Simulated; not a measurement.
# Be6O5: results and run times by method

Be6O5 has 11 atoms, and is taken here as neutral and with spin multiplicity 1. A run at the CCSD(T)/def2-SVP level (124 basis functions) needed 21 s, on 4 threads of an Intel Xeon Platinum 8488C (Sapphire Rapids), building on an earlier run. Every run below took under a minute.

Neighbour distances: O–O 1.54 Å, Be–O 1.43 to 1.63 Å, Be–Be 2.06 Å. Single points, computed with an electronic-structure code. Settings: no search from other starts; started from an earlier run. Each run used 4 threads of an Intel Xeon Platinum 8488C (Sapphire Rapids).

| Method | Basis | Energy (hartree) | Correlation energy (hartree) | HOMO–LUMO gap (eV) | Dipole (D) | Wall time | Notes |
| --- | --- | --- | --- | --- | --- | --- | --- |
| PBE-D4 | def2-TZVP (269 functions) | −464.58975 | – | 2.85 | 0.36 | 2.5 s | also forces |
| B97M-V | def2-TZVP (269 functions) | −465.17025 | – | 3.60 | – | 6.5 s |  |
| r²SCAN-D4 | def2-TZVP (269 functions) | −464.92208 | – | 3.44 | – | 3.3 s |  |
| PBE0-D4 | def2-TZVP (269 functions) | −464.59980 | – | 5.49 | – | 3.4 s |  |
| ωB97M-V | def2-TZVP (269 functions) | −465.03574 | – | 9.27 | – | 8.0 s |  |
| B2PLYP | def2-TZVP (269 functions) | −464.87901 | – | – | – | 9.5 s | 5 frozen orbitals |
| MP2 | def2-TZVP (269 functions) | −464.26615 | −1.57056 | – | – | 5.5 s | 5 frozen orbitals |
| CCSD(T) | def2-SVP (124 functions) | −463.22666 | −1.13498 | – | – | 21 s | 5 frozen orbitals |

No ratio to PBE-D4/def2-TZVP is drawn for the higher levels, since the runs differ in settings.

The CCSD(T)/def2-SVP run was launched with `dft run in.yaml --threads 4 --pin off --events-out ev --progress --plain --max-ram 4787MiB`.

Each time is the wall time of a single run on a host shared with other jobs, which makes it rough. The times of the program are those of a development build of December 2026. Results belong to these settings; their convergence is not shown here.
